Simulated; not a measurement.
# How long does CCSD(T) take for CH4BF?

CH4BF has 7 atoms, and is taken here as neutral and with spin multiplicity 1. A run at the CCSD(T)/def2-TZVPP level (149 basis functions) finished in 20 s, on 2 threads of an Intel Xeon Platinum 8259CL (Cascade Lake). Every run below took under a minute.

Neighbour distances: B–F 1.33 Å, B–C 1.42 Å, C–H 1.08 Å, B–H 1.39 Å. Single points, computed with an electronic-structure code. Settings: def2-TZVPP (149 functions). Each one ran with 2 threads of an Intel Xeon Platinum 8259CL (Cascade Lake).

| Method | Energy (hartree) | Correlation energy (hartree) | HOMO–LUMO gap (eV) | Wall time | Notes |
| --- | --- | --- | --- | --- | --- |
| PBE-D4 | −165.03960 | – | – | 1.5 s |  |
| r²SCAN-D4 | −165.14702 | – | – | 3.3 s |  |
| B3LYP-D4 | −165.24676 | – | – | 2.4 s |  |
| PBE0-D4 | −165.04755 | – | 5.90 | 2.3 s |  |
| ωB97M-V | −165.16044 | – | – | 6.0 s |  |
| CCSD(T) | −164.91886 | −0.59296 | – | 20 s | 3 frozen orbitals |

On like hardware and at like settings, r²SCAN-D4 took about 2.2 times as long as PBE-D4, ωB97M-V about 4.0 times and CCSD(T) about 13 times.

The CCSD(T) run was launched with `dft run in.yaml --threads 2 --pin off --events-out ev --progress --plain --max-ram 4352MiB`.

Each time is the wall time of a single run on a host shared with other jobs, which makes it rough. The program was a development build of December 2026, and later builds may differ in speed. Unless noted, its times include a search for a lower state from other starts. The results hold for the settings shown, and need not be converged.
